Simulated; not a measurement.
How long does PBE0 take for CH4F2MoO2S?

CH4F2MoO2S has 11 atoms, and is taken here as neutral and with spin multiplicity 3, which need not be its ground state. A run at the PBE0/def2-SVPD level (205 basis functions) finished in 20 s, on 2 threads of an Arm Neoverse V2.

Neighbour distances include: Mo–S 2.36 Å, Mo–F 1.85 to 1.86 Å, Mo–O 1.65 to 1.86 Å, C–S 1.81 Å. Single point, run with an electronic-structure code. Settings: def2-SVPD (205 functions); unrestricted; core potential. PBE0 took 20 s on 2 threads of an Arm Neoverse V2. Result: energy −856.20142 hartree.

Another geometry was used too. Neighbour distances include: Mo–S 2.36 Å, Mo–F 1.77 to 1.82 Å, Mo–O 1.64 to 1.75 Å, C–S 1.83 Å. Single point, computed with an electronic-structure code. Settings: def2-SVP (139 functions); unrestricted; no search from other starts; core potential. r²SCAN-D4 took 8.1 s on 2 threads of an Arm Neoverse V2. Result: energy −856.51957 hartree.

The PBE0/def2-SVPD run was launched with:
    dft run input.yaml --threads 2 --pin off --max-ram 6090MiB --events-out events.jsonl --progress --plain --runs-dir runs

Times are wall-clock times, each measured once on a host shared with other jobs, which makes it rough. The program was a development build of December 2026, and later builds may differ in speed. Unless noted, its times include a search for a lower state from other starts. The results hold for the settings shown, and need not be converged.
